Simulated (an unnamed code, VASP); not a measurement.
What PBE and HSE06 cost for Si64

The system is a supercell of composition Si64. A run at the HSE06 level (64 atoms, 2×2×2 shifted k mesh) finished in 2.6 min in the unnamed code, on 8 threads of an AMD EPYC 9R14 (Zen 4). Every run below took under five minutes.

Cell: 64 atoms, edges of 10.862 Å, angles of 90°, 20.02 Å³ per atom. Single points with forces and field gradients, computed with the unnamed code. Settings: a 2×2×2 shifted k mesh; no spin polarisation. Each one ran with 8 threads of an AMD EPYC 9R14 (Zen 4).

Method  Basis        Gap (eV)  Wall time
LDA     PAW, 420 eV  1.08      2.4 s
PBE     PAW, 420 eV  1.18      2.8 s
r²SCAN  PAW, 500 eV  1.40      5.4 s
HSE06   PAW, 420 eV  1.77      2.6 min

With matching settings and hardware, HSE06 took about 56 times as long as PBE. No ratio to PBE is drawn for r²SCAN, since the runs differ in settings. From PBE to HSE06 the gap goes from 1.18 to 1.77 eV.

The cell is the same as above. Single points with forces, stress and field gradients, run with VASP 6.6.1. Settings: plane waves to 520 eV with PAW (Si); a 2×2×2 shifted k mesh; no spin polarisation. Each one ran with one NVIDIA H100 GPU and 1 MPI rank on an Intel Xeon Platinum 8481C (Sapphire Rapids).

Method  Gap (eV)  Pressure (GPa)
PBE     1.18      1.9
r²SCAN  1.42      0.5

From PBE to r²SCAN the gap goes from 1.18 to 1.42 eV.

Another structure of this composition, at the start: 64 atoms, edges of 10.888 Å, angles of 90°, 20.17 Å³ per atom. Relaxation of the atoms and part of the cell, run with the unnamed code. Settings: plane waves to 500 eV with PAW; a 2×2×2 shifted k mesh; no spin polarisation. r²SCAN took 3.3 min on 8 threads of an Intel Xeon Platinum 8259CL (Cascade Lake). Result: relaxed volume 20.17 Å³/atom, gap 1.41 eV.

The HSE06 run was launched with:
    dft run input.yaml --threads 8 --pin off --max-ram 24576MiB --backend cpu --events-out ev --progress --plain --runs-dir out

Times are wall-clock times, each measured once on a shared host, where other jobs can slow it. The times of the unnamed code are those of a development build of December 2026. Gaps lie between the cell's highest filled and lowest empty level on the k mesh. The results hold for the settings shown, and need not be converged.
